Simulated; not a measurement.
# The cost of calculations on C4H6F2O3

C4H6F2O3 (SMILES COC1OCC(F)(F)O1) has 15 atoms, and is taken here as neutral and with spin multiplicity 1. A run at the r²SCAN-D4/def2-SVP level (156 basis functions) needed 2.2 s, on 4 threads of an Arm Neoverse V2. Every run below took under ten seconds.

Neighbour distances: C–F 1.35 Å, C–O 1.36 to 1.42 Å, C–C 1.54 Å, C–H 1.09 to 1.10 Å. Single points, computed with an electronic-structure code. Each one ran with 4 threads of an Arm Neoverse V2.
- r²SCAN-D4 (def2-SVP, 156 functions; no search from other starts): 2.2 s; energy −580.66221 hartree
- HF (STO-3G, 51 functions): 0.21 s; energy −570.76088 hartree

No cost ratio is given, since the runs differ in settings.

The r²SCAN-D4/def2-SVP run was launched with `dft run input.yaml --threads 4 --pin off --max-ram 7830MiB --events-out events.jsonl --progress --plain --runs-dir runs`.

Times are wall-clock times, each measured once on a host shared with other jobs, which makes it rough. The program was a development build of December 2026, and later builds may differ in speed. Unless noted, its times include a search for a lower state from other starts. The results hold for the settings shown, and need not be converged.
